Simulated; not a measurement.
# How long does r²SCAN take for GaPNHO?

GaPNHO (SMILES N=P[O][Ga]) has 5 atoms, and is taken here as neutral and with spin multiplicity 1. A run at the r²SCAN-D4/def2-SVP level (83 basis functions) finished in 1.5 s, on 2 threads of an Arm Neoverse V1. Every run below took under ten seconds.

Neighbour distances: Ga–O 1.81 Å, P–O 1.60 Å, P–N 1.55 Å, N–H 1.01 Å. Single points, run with an electronic-structure code. Each run used 2 threads of an Arm Neoverse V1.
- r²SCAN-D4 (def2-SVP, 83 functions; no search from other starts): 1.5 s; energy −2396.27003 hartree
- HF (STO-3G, 38 functions): 0.87 s; energy −2365.88702 hartree

No ratio is drawn from the two times, since the runs differ in settings.

The r²SCAN-D4/def2-SVP run was launched with `dft run input.yaml --threads 2 --pin off --max-ram 4350MiB --events-out events.jsonl --progress --plain --runs-dir runs`.

Each time is the wall time of a single run on a host shared with other jobs, which makes it rough. The program was a development build of December 2026, and later builds may differ in speed. Unless noted, its times include a search for a lower state from other starts. The results hold for the settings shown, and need not be converged.
